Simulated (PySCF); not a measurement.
# Timings for C4H8NSeSi: OLYP and PBE0

C4H8NSeSi (SMILES CCC[Se][SiH-]C#N) has 15 atoms, and is taken here with a charge of −1 and with spin multiplicity 1. An NMR calculation at the PBE0/pcSseg-1 level (190 basis functions) took 34 s in PySCF, on 1 thread of an Intel Xeon Platinum 8488C (Sapphire Rapids). Every run below took under a minute.

Neighbour distances include: Si–Se 2.40 Å, C–Se 1.96 Å, Si–C 1.87 Å, C–N 1.16 Å. NMR calculations, run with PySCF 2.14.0 (with in-house routines). Settings: density fitting. Each run used 1 thread of an Intel Xeon Platinum 8488C (Sapphire Rapids).

| Method | Basis | Mean C shielding (ppm) | Mean H shielding (ppm) | HOMO–LUMO gap (eV) | Wall time |
| --- | --- | --- | --- | --- | --- |
| OLYP | cc-pVDZ (155 functions) | 139.8 | 29.91 | 3.59 | 39 s |
| PBE0 | pcSseg-1 (190 functions) | 129.0 | 29.82 | 5.28 | 34 s |

No ratio is drawn from the two times, since the runs differ in settings.

Each time is the wall time of a single run on a host shared with other jobs, which makes it rough. The results hold for the settings shown, and need not be converged.
